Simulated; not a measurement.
# Timings for Al2H5O5: PBE, CCSD(T) and more

Al2H5O5 has 12 atoms, and is taken here as neutral and with spin multiplicity 2. A run at the CCSD(T)/def2-TZVPP level (309 basis functions) took 15 s, on one NVIDIA H100 GPU and 4 threads of an AMD EPYC 7R13 (Zen 3).

Neighbour distances: Al–Al 2.61 Å, Al–O 1.70 to 1.99 Å, O–H 0.95 to 0.97 Å. The geometry need not be a minimum. Single points, run with an electronic-structure code. Settings: unrestricted.

| Method | Basis | Energy (hartree) | Correlation energy (hartree) | Wall time | Hardware | Notes |
| --- | --- | --- | --- | --- | --- | --- |
| LDA | def2-TZVPP (309 functions) | −859.69040 | – | 2.0 s | 1 × NVIDIA H100 + 4 threads, AMD EPYC 7R13 (Zen 3) |  |
| PBE-D4 | def2-TZVPP (309 functions) | −863.81183 | – | 1.9 s | 1 × NVIDIA H100 + 4 threads, AMD EPYC 7R13 (Zen 3) |  |
| B97M-V | def2-TZVPP (309 functions) | −864.23804 | – | 3.2 s | 1 × NVIDIA H100 + 4 threads, AMD EPYC 7R13 (Zen 3) |  |
| r²SCAN-D4 | def2-TZVPP (309 functions) | −864.25535 | – | 2.6 s | 1 × NVIDIA H100 + 4 threads, AMD EPYC 7R13 (Zen 3) |  |
| HF | STO-3G (48 functions) | −850.30237 | – | 0.46 s | 4 threads, AMD EPYC 7R13 (Zen 3) |  |
| B3LYP-D4 | def2-TZVPP (309 functions) | −864.53823 | – | 2.9 s | 1 × NVIDIA H100 + 4 threads, AMD EPYC 7R13 (Zen 3) |  |
| PBE0-D4 | def2-TZVPP (309 functions) | −863.85383 | – | 2.3 s | 1 × NVIDIA H100 + 4 threads, AMD EPYC 7R13 (Zen 3) |  |
| ωB97M-V | def2-TZVPP (309 functions) | −864.34034 | – | 3.9 s | 1 × NVIDIA H100 + 4 threads, AMD EPYC 7R13 (Zen 3) |  |
| B2PLYP | def2-TZVPP (309 functions) | −864.01581 | – | 3.5 s | 1 × NVIDIA H100 + 4 threads, AMD EPYC 7R13 (Zen 3) | 15 frozen orbitals |
| MP2 | def2-QZVPP (575 functions) | −863.06758 | −1.46684 | 3.7 s | 1 × NVIDIA H100 + 4 threads, AMD EPYC 7R13 (Zen 3) | 15 frozen orbitals |
| RPA@PBE | def2-TZVPP (309 functions) | −863.54952 | −2.07331 | 3.9 s | 1 × NVIDIA H100 + 4 threads, AMD EPYC 7R13 (Zen 3) | 15 frozen orbitals |
| CCSD(T) | def2-TZVPP (309 functions) | −862.98143 | −1.41489 | 15 s | 1 × NVIDIA H100 + 4 threads, AMD EPYC 7R13 (Zen 3) | 15 frozen orbitals |

No ratio to PBE-D4/def2-TZVPP is drawn for the higher levels, because of different settings or searches for a lower state.

The CCSD(T)/def2-TZVPP run was launched with `dft run in.yaml --threads 4 --pin off --events-out ev --progress --plain --max-ram 46080MiB --backend cuda --devices 0, --max-vram 37GiB`.

Times are wall-clock times, each measured once on a host shared with other jobs, which makes it rough. Other jobs may have used the GPU too. The times of the program are those of a development build of December 2026. Unless noted, its times include a search for a lower state from other starts. The results hold for the settings shown, and need not be converged.
